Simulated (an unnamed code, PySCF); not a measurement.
# How long does MP2 take for C6H10?

C6H10 (SMILES CC=CC=CC) has 16 atoms, and is taken here as neutral and with spin multiplicity 1. A run at the MP2/def2-TZVPP level (326 basis functions) took 21 s in the unnamed code, on 2 threads of an Intel Xeon at 2.7 GHz.

Neighbour distances: C–C 1.35 to 1.50 Å, C–H 1.10 Å. Single points, run with the unnamed code. Hardware for each run: 2 threads of an Intel Xeon at 2.7 GHz.
- MP2 (def2-TZVPP, 326 functions; 6 frozen orbitals): 21 s; energy −234.08399 hartree, correlation energy −0.99875 hartree
- CCSD(T) (def2-SVP, 134 functions; 6 frozen orbitals): 34 s; energy −233.75580 hartree, correlation energy −0.92403 hartree

No cost ratio is given, since the runs differ in settings.

Another geometry was used too. Neighbour distances: C–C 1.34 to 1.49 Å, C–H 1.10 Å. NMR calculation, computed with PySCF 2.14.0 (with in-house routines). Settings: pcSseg-2 (356 functions); density fitting; WP04. Result: mean C shielding 73.5 ppm, mean H shielding 28.22 ppm, HOMO–LUMO gap 4.73 eV.

Another geometry was used too. Neighbour distances: C–C 1.33 to 1.49 Å, C–H 1.08 to 1.09 Å. Single point, computed with the unnamed code. Settings: def2-SVP (134 functions); no search from other starts. r²SCAN-D4 took 2.5 s on 2 threads of an Intel Xeon at 2.7 GHz. Result: energy −234.30326 hartree, HOMO–LUMO gap 4.25 eV.

The MP2/def2-TZVPP run was launched with `dft run input.yaml --threads 2 --pin off --max-ram 5220MiB --events-out events.jsonl --progress --plain --runs-dir runs`.

Each time is the wall time of a single run on a shared host, where other jobs can slow it. The times of the unnamed code are those of a development build of December 2026. Unless noted, its times include a search for a lower state from other starts. The results hold for the settings shown, and need not be converged.
